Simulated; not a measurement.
# How long does CCSD(T) take for InSi2H6O2F?

InSi2H6O2F (SMILES [F][In]([O][SiH3])[O][SiH3]) has 12 atoms, and is taken here as neutral and with spin multiplicity 1. A run at the CCSD(T)/def2-TZVPP level (311 basis functions) took 7.5 s, on one NVIDIA H100 GPU and 2 threads of an AMD EPYC 7R13 (Zen 3).

Neighbour distances: In–F 1.92 Å, In–O 1.95 Å, Si–O 1.64 Å, Si–H 1.48 to 1.49 Å. Single points, run with an electronic-structure code. Settings: core potential. Each one ran with one NVIDIA H100 GPU and 2 threads of an AMD EPYC 7R13 (Zen 3).

| Method | Basis | Energy (hartree) | Correlation energy (hartree) | HOMO–LUMO gap (eV) | Dipole (D) | Wall time | Notes |
| --- | --- | --- | --- | --- | --- | --- | --- |
| PBE-D4 | def2-TZVPP (311 functions) | −1022.72417 | – | 3.62 | 1.25 | 2.9 s | also forces |
| r²SCAN-D4 | def2-TZVPP (311 functions) | −1023.18910 | – | 4.18 | 1.27 | 2.9 s | also forces |
| PBE0-D4 | def2-TZVPP (311 functions) | −1022.77990 | – | 5.96 | – | 2.3 s |  |
| ωB97M-V | def2-TZVPP (311 functions) | −1023.11353 | – | 10.14 | 1.32 | 4.1 s | also forces |
| ωB97X-V | def2-TZVPP (311 functions) | −1023.08936 | – | 10.49 | – | 2.7 s |  |
| B2PLYP | def2-TZVPP (311 functions) | −1022.68399 | – | – | – | 2.8 s | 17 frozen orbitals |
| MP2 | def2-QZVPP (573 functions) | −1021.57770 | −1.52564 | – | – | 5.5 s | 17 frozen orbitals |
| CCSD(T) | def2-TZVPP (311 functions) | −1021.34384 | −1.32584 | – | – | 7.5 s | 17 frozen orbitals |

No ratio to PBE-D4/def2-TZVPP is drawn for the higher levels, because of different settings or a GPU on a shared host.

The CCSD(T)/def2-TZVPP run was launched with `dft run in.yaml --threads 2 --pin off --events-out ev --progress --plain --max-ram 22528MiB --backend cuda --devices 0, --max-vram 18GiB`.

Times are wall-clock times, each measured once on a shared host, where other jobs can slow it. Other jobs may have used the GPU too. The times of the program are those of a development build of December 2026. Unless noted, its times include a search for a lower state from other starts. The results hold for the settings shown, and need not be converged.
